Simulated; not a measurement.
# How long does full CI take for LiMgH?

LiMgH has 3 atoms, and is taken here as neutral and with spin multiplicity 3, which need not be its ground state. A run at the full CI/cc-pVTZ level (78 basis functions) needed 19 s, on 1 thread of an AMD EPYC 7B13 (Zen 3). Every run below took under a minute.

Neighbour distances: Li–Mg 2.79 Å, Mg–H 1.75 Å. Single points, run with an electronic-structure code.

| Method | Basis | Energy (hartree) | Correlation energy (hartree) | Dipole (D) | Wall time | Hardware | Notes |
| --- | --- | --- | --- | --- | --- | --- | --- |
| PBE | cc-pVTZ (78 functions) | −207.95205 | – | – | 8.0 s | 1 thread, AMD EPYC 7B13 (Zen 3) | unrestricted |
| r²SCAN | cc-pVTZ (78 functions) | −208.07107 | – | 4.42 | 18 s | 1 thread, AMD EPYC 7B13 (Zen 3) | unrestricted; also forces |
| HF | cc-pVTZ (78 functions) | −207.57260 | – | – | 1.6 s | 1 thread, AMD EPYC 7B13 (Zen 3) | unrestricted |
| B3LYP | cc-pVTZ (78 functions) | −208.13038 | – | – | 9.5 s | 1 thread, AMD EPYC 7B13 (Zen 3) | unrestricted |
| CAM-B3LYP | cc-pVTZ (78 functions) | −208.08147 | – | – | 8.5 s | 1 thread, AMD EPYC 7B13 (Zen 3) | unrestricted |
| r²SCAN0 | cc-pVTZ (78 functions) | −208.06442 | – | – | 28 s | 1 thread, AMD EPYC 7B13 (Zen 3) | unrestricted |
| B2PLYP | cc-pVTZ (78 functions) | −207.96500 | – | – | 9.5 s | 1 thread, AMD EPYC 7B13 (Zen 3) | 6 frozen orbitals; unrestricted |
| MP2 | def2-SVP (32 functions) | −207.51838 | −0.03640 | – | 0.51 s | 1 thread, AMD EPYC 7B13 (Zen 3) | 1 frozen orbital; restricted open-shell |
| RPA@PBE | cc-pVTZ (78 functions) | −207.68225 | −0.12640 | – | 11 s | 1 thread, AMD EPYC 7B13 (Zen 3) | 6 frozen orbitals; unrestricted |
| SC-NEVPT2(2,4) | def2-mTZVP (25 functions) | −207.64916 | – | – | 0.36 s | 1 thread, AMD EPYC 7B13 (Zen 3) | restricted open-shell |
| CCSD(T) | cc-pVTZ (78 functions) | −207.61989 | −0.04727 | – | 17 s | 1 thread, AMD EPYC 7B13 (Zen 3) | 6 frozen orbitals; unrestricted; also forces |
| CCSD(T) | def2-QZVPP (128 functions) | −207.62298 | −0.04822 | – | 30 s | 4 threads, Arm Neoverse V1 | 6 frozen orbitals; unrestricted |
| CCSDT(Q) | cc-pVTZ (78 functions) | −207.62028 | −0.04766 | – | 47 s | 1 thread, AMD EPYC 7B13 (Zen 3) | 6 frozen orbitals; unrestricted |
| full CI | cc-pVTZ (78 functions) | −207.62027 | – | – | 19 s | 1 thread, AMD EPYC 7B13 (Zen 3) | 6 frozen orbitals; restricted open-shell |

No ratio to PBE/cc-pVTZ is drawn for the higher levels, because of different hardware or settings or searches for a lower state. CCSDT(Q)/cc-pVTZ lies 0.39 millihartree below CCSD(T)/cc-pVTZ.

The full CI/cc-pVTZ run was launched with `dft run in.yaml --threads 1 --pin off --events-out ev --progress --plain --max-ram 2393MiB`.

Times are wall-clock times, each measured once on a shared host, where other jobs can slow it. The times of the program are those of a development build of December 2026. Unless noted, its times include a search for a lower state from other starts. Results belong to these settings; their convergence is not shown here.
